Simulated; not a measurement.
# What BLYP and CCSD(T) cost for CH2ClFO2Si

CH2ClFO2Si (SMILES O[Si]1(Cl)OC1F) has 8 atoms, and is taken here as neutral and with spin multiplicity 1. A run at the CCSD(T)/def2-TZVPP level (236 basis functions) took 3.0 min, on 4 threads of an Arm Neoverse V1. Every run below took under five minutes.

Neighbour distances include: Si–Cl 2.01 Å, Si–O 1.62 to 1.65 Å, Si–C 1.80 Å, C–F 1.36 Å. Single points, run with an electronic-structure code. Each one ran with 4 threads of an Arm Neoverse V1.

| Method | Basis | Energy (hartree) | Correlation energy (hartree) | HOMO–LUMO gap (eV) | Dipole (D) | Wall time | Notes |
| --- | --- | --- | --- | --- | --- | --- | --- |
| BLYP-D4 | def2-TZVPP (236 functions) | −1039.50819 | – | 5.09 | – | 2.3 s |  |
| revPBE-D4 | def2-TZVPP (236 functions) | −1039.31880 | – | 5.16 | – | 2.2 s |  |
| B97M-V | def2-TZVPP (236 functions) | −1039.26608 | – | 5.81 | – | 9.0 s |  |
| r²SCAN-D4 | def2-TZVPP (236 functions) | −1039.35431 | – | 5.83 | 1.00 | 5.5 s | also forces |
| HSE06-D4 | def2-TZVPP (236 functions) | −1038.94732 | – | 6.74 | – | 3.7 s |  |
| PBE0-D4 | def2-TZVPP (236 functions) | −1038.97401 | – | 7.53 | – | 3.5 s |  |
| ωB97X-V | def2-TZVPP (236 functions) | −1039.32888 | – | 12.07 | – | 8.0 s |  |
| B2PLYP | def2-TZVPP (236 functions) | −1039.11154 | – | – | – | 6.0 s | 14 frozen orbitals |
| MP2 | def2-QZVPP (428 functions) | −1038.18638 | −1.28049 | – | – | 20 s | 14 frozen orbitals |
| RPA@PBE | def2-TZVPP (236 functions) | −1038.60881 | −1.81773 | – | – | 5.5 s | 14 frozen orbitals |
| CCSD(T) | def2-TZVPP (236 functions) | −1038.11937 | −1.24893 | – | – | 3.0 min | 14 frozen orbitals |

With matching settings and hardware, B2PLYP/def2-TZVPP took about 2.6 times as long as BLYP-D4/def2-TZVPP, RPA@PBE/def2-TZVPP about 2.4 times and CCSD(T)/def2-TZVPP about 78 times. No ratio to BLYP-D4/def2-TZVPP is drawn for r²SCAN-D4/def2-TZVPP or MP2/def2-QZVPP, since the runs differ in settings.

Each time is the wall time of a single run on a host shared with other jobs, which makes it rough. The times of the program are those of a development build of December 2026. Unless noted, its times include a search for a lower state from other starts. Results belong to these settings; their convergence is not shown here.
